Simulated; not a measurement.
# What r²SCAN and PBE0 cost for C3H5NSSi

C3H5NSSi (SMILES [SiH3]c1cncs1) has 11 atoms, and is taken here as neutral and with spin multiplicity 3, which need not be its ground state. A run at the PBE0/def2-SVPD level (171 basis functions) finished in 6.6 s, on 2 threads of an Intel Xeon 6975P-C (Granite Rapids). Every run below took under ten seconds.

Neighbour distances include: C–S 1.74 Å, Si–C 1.87 Å, C–N 1.30 to 1.37 Å, C–C 1.38 Å. Single point, run with an electronic-structure code. Settings: def2-SVPD (171 functions); unrestricted. PBE0 took 6.6 s on 2 threads of an Intel Xeon 6975P-C (Granite Rapids). Result: energy −858.82754 hartree.

Another geometry was used too. Neighbour distances include: C–S 1.73 to 1.74 Å, Si–C 1.87 Å, C–N 1.28 to 1.35 Å, C–C 1.37 Å. Single point, computed with an electronic-structure code. Settings: def2-SVP (117 functions); unrestricted; no search from other starts. r²SCAN-D4 took 2.8 s on 2 threads of an Intel Xeon 6975P-C (Granite Rapids). Result: energy −859.12192 hartree.

The PBE0/def2-SVPD run was launched with `dft run input.yaml --threads 2 --pin off --max-ram 5220MiB --events-out events.jsonl --progress --plain --runs-dir runs`.

Times are wall-clock times, each measured once on a host shared with other jobs, which makes it rough. The program was a development build of December 2026, and later builds may differ in speed. Unless noted, its times include a search for a lower state from other starts. The results hold for the settings shown, and need not be converged.
